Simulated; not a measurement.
The cost of calculations on GaSi2H7O3

GaSi2H7O3 (SMILES O[SiH2]O[SiH2][O][GaH2]) has 13 atoms, and is taken here as neutral and with spin multiplicity 1. A run at the r²SCAN-D4/def2-SVP level (145 basis functions) finished in 4.8 s, on 2 threads of an Arm Neoverse V1. Every run below took under ten seconds.

Neighbour distances include: Ga–O 1.75 Å, Si–O 1.61 to 1.64 Å, Ga–H 1.55 Å, Si–H 1.46 to 1.49 Å. Single points, computed with an electronic-structure code. Each one ran with 2 threads of an Arm Neoverse V1.

Method     Basis                     Energy (hartree)  HOMO–LUMO gap (eV)  Wall time  Notes
r²SCAN-D4  def2-SVP (145 functions)  −2733.12127       5.18                4.8 s      no search from other starts
HF         STO-3G (58 functions)     −2697.78247       –                   0.60 s

No ratio is drawn from the two times, since the runs differ in settings.

The r²SCAN-D4/def2-SVP run was launched with:
    dft run input.yaml --threads 2 --pin off --max-ram 6090MiB --events-out events.jsonl --progress --plain --runs-dir runs

Each time is the wall time of a single run on a host shared with other jobs, which makes it rough. The times of the program are those of a development build of December 2026. Unless noted, its times include a search for a lower state from other starts. The results hold for the settings shown, and need not be converged.
